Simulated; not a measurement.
# CHAlN at 3 levels of theory: results, times and hardware

CHAlN (SMILES [N-]=[C-][AlH+]) has 4 atoms, and is taken here with a charge of −1 and with spin multiplicity 1. A run at the CCSD(T)/def2-TZVPPD level (139 basis functions) needed 13 s, on 1 thread of an Arm Neoverse V1. Every run below took under a minute.

Neighbour distances: Al–C 2.09 Å, C–N 1.17 Å, Al–H 1.68 Å. Single points, computed with an electronic-structure code. Hardware for each run: 1 thread of an Arm Neoverse V1.
- PBE0 (def2-TZVPD, 126 functions; also forces): 2.5 s; energy −335.70859 hartree, HOMO–LUMO gap 3.09 eV
- CCSD(T) (def2-TZVPPD, 139 functions; 7 frozen orbitals): 13 s; energy −335.31959 hartree, correlation energy −0.45818 hartree

No cost ratio is given, since the runs differ in settings.

Another geometry was used too. Neighbour distances: Al–C 2.03 Å, C–N 1.17 Å, Al–H 1.75 Å. Single point, computed with an electronic-structure code. Settings: def2-SVPD (72 functions); no search from other starts. r²SCAN-D4 took 1.5 s on 1 thread of an Arm Neoverse V1. Result: energy −335.65910 hartree.

The CCSD(T)/def2-TZVPPD run was launched with `dft run input.yaml --threads 1 --pin off --max-ram 2610MiB --events-out events.jsonl --progress --plain --runs-dir runs`.

Times are wall-clock times, each measured once on a host shared with other jobs, which makes it rough. The times of the program are those of a development build of December 2026. Unless noted, its times include a search for a lower state from other starts. Results belong to these settings; their convergence is not shown here.
